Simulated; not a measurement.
# The cost of calculations on CuSn24Se24

The system is a supercell of composition CuSn24Se24 with a charge of +1 per cell. A run at the HSE06 level (49 atoms, 1×1×1 shifted k mesh) took 29 s, on one NVIDIA H100 GPU and 2 threads of an AMD EPYC 7R13 (Zen 3). Every run below took under a minute.

Cell: 49 atoms, edges of 11.812, 12.624 and 9.117 Å, angles of 90°, 27.74 Å³ per atom. Single points with forces, run with an electronic-structure code. Settings: no spin polarisation. Each run used one NVIDIA H100 GPU and 2 threads of an AMD EPYC 7R13 (Zen 3).

| Method | Basis | k mesh | Gap (eV) | Largest force (eV/Å) | Wall time |
| --- | --- | --- | --- | --- | --- |
| PBE | PAW (an earlier set), 420 eV | 2×2×2 shifted | 1.31 | 0.094 | 3.3 s |
| r²SCAN | PAW (an earlier set), 500 eV | 1×1×1 shifted | 1.67 | 0.275 | 4.2 s |
| HSE06 | PAW (an earlier set), 420 eV | 1×1×1 shifted | – | 0.235 | 29 s |

No ratio to PBE is drawn for r²SCAN or HSE06, since the runs differ in settings. At one k point in this cell, the results of HSE06 may be off.

Each time is the wall time of a single run on a host shared with other jobs, which makes it rough. Other jobs may have used the GPU too. The program was a development build of December 2026, and later builds may differ in speed. Gaps lie between the cell's highest filled and lowest empty level on the k mesh. The results hold for the settings shown, and need not be converged.
